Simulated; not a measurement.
Timings for CH7ClO2SiZr: PBE, CCSD(T) and more

CH7ClO2SiZr has 13 atoms, and is taken here as neutral and with spin multiplicity 1. A run at the CCSD(T)/def2-TZVPP level (331 basis functions) needed 14 s, on one NVIDIA H100 GPU and 2 threads of an AMD EPYC 7R13 (Zen 3). Every run below took under a minute.

Neighbour distances include: Zr–Cl 2.37 Å, Zr–Si 3.57 Å, Zr–O 1.90 to 1.93 Å, Zr–C 2.21 Å. Single points, run with an electronic-structure code. Settings: core potential. Hardware for each run: one NVIDIA H100 GPU and 2 threads of an AMD EPYC 7R13 (Zen 3).

Method     Basis                       Energy (hartree)  Correlation energy (hartree)  HOMO–LUMO gap (eV)  Dipole (D)  Wall time  Notes
PBE-D4     def2-TZVPP (331 functions)  −989.34793        –                             4.53                2.53        4.0 s      also forces
r²SCAN-D4  def2-TZVPP (331 functions)  −989.76283        –                             5.03                2.58        4.2 s      also forces
B3LYP-D4   def2-TZVPP (331 functions)  −989.97013        –                             6.30                2.55        6.5 s      also forces
PBE0-D4    def2-TZVPP (331 functions)  −989.39423        –                             6.77                –           4.5 s
ωB97X-V    def2-TZVPP (331 functions)  −989.68082        –                             11.31               –           6.0 s
B2PLYP     def2-TZVPP (331 functions)  −989.42146        –                             –                   –           5.5 s      13 frozen orbitals
MP2        def2-QZVPP (602 functions)  −988.51180        −1.45180                      –                   –           4.0 s      13 frozen orbitals
CCSD(T)    def2-TZVPP (331 functions)  −988.44645        −1.42232                      –                   –           14 s       13 frozen orbitals

No ratio to PBE-D4/def2-TZVPP is drawn for the higher levels, because of different settings or a GPU on a shared host.

The CCSD(T)/def2-TZVPP run was launched with:
    dft run in.yaml --threads 2 --pin off --events-out ev --progress --plain --max-ram 31744MiB --backend cuda --devices 0, --max-vram 18GiB

Each time is the wall time of a single run on a host shared with other jobs, which makes it rough. Other jobs may have used the GPU too. The times of the program are those of a development build of December 2026. Unless noted, its times include a search for a lower state from other starts. Results belong to these settings; their convergence is not shown here.
